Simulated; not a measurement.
# The cost of calculations on Ge4S4Cl8

Ge4S4Cl8 has 16 atoms, and is taken here with a charge of +1 and with spin multiplicity 2. A run at the PBE0-D4/def2-TZVP level (636 basis functions) needed 18 s, on one NVIDIA H100 GPU and 2 threads of an AMD EPYC 7R13 (Zen 3). Every run below took under a minute.

Neighbour distances: Ge–Cl 2.16 Å, Ge–S 2.24 Å. Single points, run with an electronic-structure code. Settings: def2-TZVP (636 functions); unrestricted; no search from other starts; density fitting. Each one ran with one NVIDIA H100 GPU and 2 threads of an AMD EPYC 7R13 (Zen 3).
- PBE-D4 (started from an earlier run): 16 s; energy −13579.45235 hartree
- PBE0-D4: 18 s; energy −13580.05313 hartree
- r²SCANh-D4 (started from an earlier run): 36 s; energy −13582.40450 hartree

No ratio to PBE-D4 is drawn for PBE0-D4 or r²SCANh-D4, because of different settings or a start from an earlier run.

The PBE0-D4 run was launched with `dft run in.yaml --threads 2 --pin off --events-out ev --progress --plain --max-ram 32768MiB --backend cuda --devices 0, --max-vram 18GiB`.

Each time is the wall time of a single run on a host shared with other jobs, which makes it rough. Other jobs may have used the GPU too. The program was a development build of December 2026, and later builds may differ in speed. The results hold for the settings shown, and need not be converged.
